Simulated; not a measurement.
C3H4AlF: results and run times by method

C3H4AlF has 9 atoms, and is taken here as neutral and with spin multiplicity 1. A run at the CCSD(T)/def2-TZVPP level (222 basis functions) needed 2.1 min, on 2 threads of an Arm Neoverse V1. Every run below took under five minutes.

Neighbour distances include: Al–C 1.92 to 2.34 Å, C–F 1.34 Å, C–C 1.35 to 1.52 Å, Al–H 1.59 Å. Single points, run with an electronic-structure code. Each one ran with 2 threads of an Arm Neoverse V1.

Method     Basis                       Energy (hartree)  Correlation energy (hartree)  HOMO–LUMO gap (eV)  Dipole (D)  Wall time  Notes
LDA        def2-TZVPP (222 functions)  −456.26491        –                             3.80                –           1.9 s
BLYP-D4    def2-TZVPP (222 functions)  −458.99176        –                             3.82                –           3.3 s
B97M-V     def2-TZVPP (222 functions)  −458.94733        –                             4.24                –           15 s
r²SCAN-D4  def2-TZVPP (222 functions)  −458.89505        –                             4.33                1.62        7.0 s      also forces
HSE06-D4   def2-TZVPP (222 functions)  −458.66958        –                             5.04                –           4.4 s
PBE0-D4    def2-TZVPP (222 functions)  −458.68660        –                             5.80                –           4.1 s
ωB97X-V    def2-TZVPP (222 functions)  −458.92551        –                             9.99                –           12 s
PBE-QIDH   def2-TZVPP (222 functions)  −458.55879        –                             –                   –           8.0 s      9 frozen orbitals
MP2        def2-QZVPP (418 functions)  −458.19810        −0.85961                      –                   –           28 s       9 frozen orbitals
RPA@PBE    def2-TZVPP (222 functions)  −458.55706        −1.29253                      –                   –           7.5 s      9 frozen orbitals
CCSD(T)    def2-TZVPP (222 functions)  −458.18552        −0.86343                      –                   –           2.1 min    9 frozen orbitals

At the same numerical settings on the same kind of machine, PBE-QIDH/def2-TZVPP took about 4.3 times as long as LDA/def2-TZVPP, RPA@PBE/def2-TZVPP about 4.0 times and CCSD(T)/def2-TZVPP about 68 times. No ratio to LDA/def2-TZVPP is drawn for r²SCAN-D4/def2-TZVPP or MP2/def2-QZVPP, since the runs differ in settings.

The CCSD(T)/def2-TZVPP run was launched with:
    dft run in.yaml --threads 2 --pin off --events-out ev --progress --plain --max-ram 4352MiB

Times are wall-clock times, each measured once on a shared host, where other jobs can slow it. The program was a development build of December 2026, and later builds may differ in speed. Unless noted, its times include a search for a lower state from other starts. The results hold for the settings shown, and need not be converged.
